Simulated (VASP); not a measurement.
# The cost of calculations on Zr2WCS2O2

The system is an interface cell of composition Zr2WCS2O2. A run at the r²SCAN+rVV10 level (8 atoms, 12×12×1 k mesh) needed 50 min in VASP, with 1 MPI rank on an Intel Xeon.

Cell: 8 atoms, edges of 3.233, 3.233 and 25.940 Å, angles of 90°, 90° and 120°. Single points with forces and stress, run with VASP 6.6.1. Settings: a 12×12×1 k mesh; no spin polarisation. Each run used 1 MPI rank on an Intel Xeon.
- PBEsol (plane waves to 520 eV with PAW (C, O, S, W_sv, Zr_sv)): 10 min; gap 0.76 eV, largest force 0.233 eV/Å
- r²SCAN+rVV10 (plane waves to 580 eV with PAW (C, O, S, W_sv, Zr_sv)): 50 min; gap 1.06 eV, largest force 0.042 eV/Å

No cost ratio is given, since the runs differ in settings. The time of r²SCAN+rVV10 includes a first step with PBE, which took 15 min.

Each step of the r²SCAN+rVV10 run was launched with `mpirun -np 1 vasp_std > vasp.out`.

Times are wall-clock times, each measured once on a shared host, where other jobs can slow it. Gaps lie between the cell's highest filled and lowest empty level on the k mesh. The results hold for the settings shown, and need not be converged.
